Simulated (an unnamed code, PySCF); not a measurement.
# C5H8S: results and run times by method

C5H8S (SMILES CC1CCC1=S) has 14 atoms, and is taken here as neutral and with spin multiplicity 1.

Neighbour distances: C–S 1.61 Å, C–C 1.50 to 1.55 Å, C–H 1.09 Å. Single points, computed with the unnamed code. Each one ran with 2 threads of an Intel Xeon 6975P-C (Granite Rapids).
- r²SCAN-D4 (def2-SVP, 128 functions; no search from other starts): 1.5 s; energy −593.08368 hartree
- HF (STO-3G, 42 functions): 0.20 s; energy −584.81804 hartree

No cost ratio is given, since the runs differ in settings.

Neighbour distances: C–S 1.61 Å, C–C 1.50 to 1.55 Å, C–H 1.09 Å. NMR calculation with field gradients, a triplet excitation and fields on a grid, computed with PySCF 2.14.0 (with in-house routines). Settings: pcSseg-1 (149 functions); density fitting; PBE0. Result: mean C shielding 96.6 ppm, mean H shielding 29.42 ppm, HOMO–LUMO gap 4.33 eV.

The r²SCAN-D4/def2-SVP run was launched with `dft run input.yaml --threads 2 --pin off --max-ram 4350MiB --events-out events.jsonl --progress --plain --runs-dir runs`.

Times are wall-clock times, each measured once on a shared host, where other jobs can slow it. The unnamed code was a development build of December 2026, and later builds may differ in speed. Unless noted, its times include a search for a lower state from other starts. The results hold for the settings shown, and need not be converged.
